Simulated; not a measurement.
# GaSiH2Cl3: results and run times by method

GaSiH2Cl3 (SMILES Cl[SiH]1[Cl+][GaH-]1[Cl]) has 7 atoms, and is taken here as neutral and with spin multiplicity 1. A run at the r²SCAN-D4/def2-SVP level (114 basis functions) needed 3.3 s, on 2 threads of an Arm Neoverse V2. Every run below took under ten seconds.

Neighbour distances include: Ga–Cl 2.07 to 2.24 Å, Ga–Si 2.47 Å, Si–Cl 2.01 to 2.56 Å, Ga–H 1.56 Å. Single points, computed with an electronic-structure code. Hardware for each run: 2 threads of an Arm Neoverse V2.

| Method | Basis | Energy (hartree) | HOMO–LUMO gap (eV) | Wall time | Notes |
| --- | --- | --- | --- | --- | --- |
| r²SCAN-D4 | def2-SVP (114 functions) | −3595.38614 | 3.47 | 3.3 s | no search from other starts |
| HF | STO-3G (56 functions) | −3551.54957 | – | 0.42 s |  |

No cost ratio is given, since the runs differ in settings.

The r²SCAN-D4/def2-SVP run was launched with `dft run input.yaml --threads 2 --pin off --max-ram 4350MiB --events-out events.jsonl --progress --plain --runs-dir runs`.

Each time is the wall time of a single run on a shared host, where other jobs can slow it. The times of the program are those of a development build of December 2026. Unless noted, its times include a search for a lower state from other starts. Results belong to these settings; their convergence is not shown here.
